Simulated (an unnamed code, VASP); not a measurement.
# Tl2SnS4 at 2 levels of theory: results, times and hardware

The system is a crystal of composition Tl2SnS4. A relaxation of cell and atoms at the r²SCAN+rVV10 level (7 atoms, 6×6×6 k mesh) needed 2.8 min in the unnamed code, on 4 threads of an Intel Xeon at 2.5 GHz (Skylake/Cascade Lake).

Starting cell: 7 atoms, space group I-42m, edges of 7.545 Å, angles of 135.9°, 135.9° and 64.2°, 29.35 Å³ per atom. Relaxation of cell and atoms, computed with the unnamed code. Further output: fields on a grid. Settings: plane waves to 500 eV with PAW; a 6×6×6 k mesh; no spin polarisation. r²SCAN+rVV10 took 2.8 min on 4 threads of an Intel Xeon at 2.5 GHz (Skylake/Cascade Lake). Result: relaxed volume 29.37 Å³/atom, no gap.

Starting cell: 7 atoms, space group I-42m, edges of 7.338 Å, angles of 132.9°, 132.9° and 68.8°, 29.73 Å³ per atom. Relaxation of cell and atoms, computed with VASP 6.6.1. Settings: plane waves to 500 eV with PAW (S, Sn_d, Tl_d); a 6×6×6 k mesh; no spin polarisation; PBEsol. Result: relaxed volume 29.39 Å³/atom, no gap.

The r²SCAN+rVV10 run was launched with `dft run input.yaml --threads 4 --pin off --max-ram 4608MiB --backend cpu --events-out ev --progress --plain --runs-dir out`.

Each time is the wall time of a single run on a host shared with other jobs, which makes it rough. The times of the unnamed code are those of a development build of December 2026. The results hold for the settings shown, and need not be converged.
